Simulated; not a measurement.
# Mo31AlS64 at 3 levels of theory: results, times and hardware

The system is a supercell of composition Mo31AlS64 with a charge of +1 per cell. A run at the HSE06 level (96 atoms, 1×1×1 shifted k mesh) needed 99 s, on one NVIDIA H100 GPU and 4 threads of an AMD EPYC 7R13 (Zen 3), building on an earlier run. Every run below took under five minutes.

Cell: 96 atoms, edges of 12.489, 12.489 and 12.083 Å, angles of 90°, 90° and 120°, 17.00 Å³ per atom. Single points with forces, computed with an electronic-structure code. Settings: spin-polarised; total moment held. Each run used one NVIDIA H100 GPU and 4 threads of an AMD EPYC 7R13 (Zen 3).
- PBE (plane waves to 420 eV with PAW (an earlier set); 2×2×2 shifted mesh; started from an earlier run; also populations, field gradients and analysis of states): 42 s; gap 0.07 eV, largest force 0.116 eV/Å, net moment 2.00 μB
- r²SCAN (plane waves to 500 eV with PAW (an earlier set); 1×1×1 shifted mesh): 20 s; gap 0.15 eV, largest force 0.232 eV/Å, net moment 2.00 μB
- HSE06 (plane waves to 420 eV with PAW (an earlier set); 1×1×1 shifted mesh; started from an earlier run; also populations, field gradients and analysis of states): 99 s; largest force 0.581 eV/Å

No ratio to PBE is drawn for r²SCAN or HSE06, since the runs differ in settings. At one k point in this cell, the results of HSE06 may be off.

Times are wall-clock times, each measured once on a shared host, where other jobs can slow it. Other jobs may have used the GPU too. The times of the program are those of a development build of December 2026. With spin, its times can include a search for a lower state. Gaps lie between the cell's highest filled and lowest empty level on the k mesh. The results hold for the settings shown, and need not be converged.
